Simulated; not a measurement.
# C2HBF: results and run times by method

C2HBF has 5 atoms, and is taken here as neutral and with spin multiplicity 2. A run at the CCSD(T)/def2-TZVPP level (138 basis functions) finished in 32 s, on 2 threads of an Intel Xeon Platinum 8259CL (Cascade Lake). Every run below took under a minute.

Neighbour distances: C–F 1.33 Å, C–C 1.31 Å, B–C 1.35 Å, C–H 1.09 Å. Single points, computed with an electronic-structure code. Settings: def2-TZVPP (138 functions); unrestricted. Each run used 2 threads of an Intel Xeon Platinum 8259CL (Cascade Lake).
- PBE-D4: 3.9 s; energy −201.16888 hartree
- r²SCAN-D4: 3.5 s; energy −201.29688 hartree
- B3LYP-D4: 4.0 s; energy −201.40636 hartree
- PBE0-D4: 3.5 s; energy −201.17030 hartree
- ωB97M-V: 8.5 s; energy −201.32713 hartree
- CCSD(T) (4 frozen orbitals): 32 s; energy −201.00027 hartree, correlation energy −0.65089 hartree

No ratio to PBE-D4 is drawn for the higher levels, because of different settings or searches for a lower state. ⟨S²⟩ of the unrestricted determinant reaches 1.08, against 0.75 for a pure spin state.

The CCSD(T) run was launched with `dft run in.yaml --threads 2 --pin off --events-out ev --progress --plain --max-ram 4352MiB`.

Times are wall-clock times, each measured once on a shared host, where other jobs can slow it. The program was a development build of December 2026, and later builds may differ in speed. Unless noted, its times include a search for a lower state from other starts. Results belong to these settings; their convergence is not shown here.
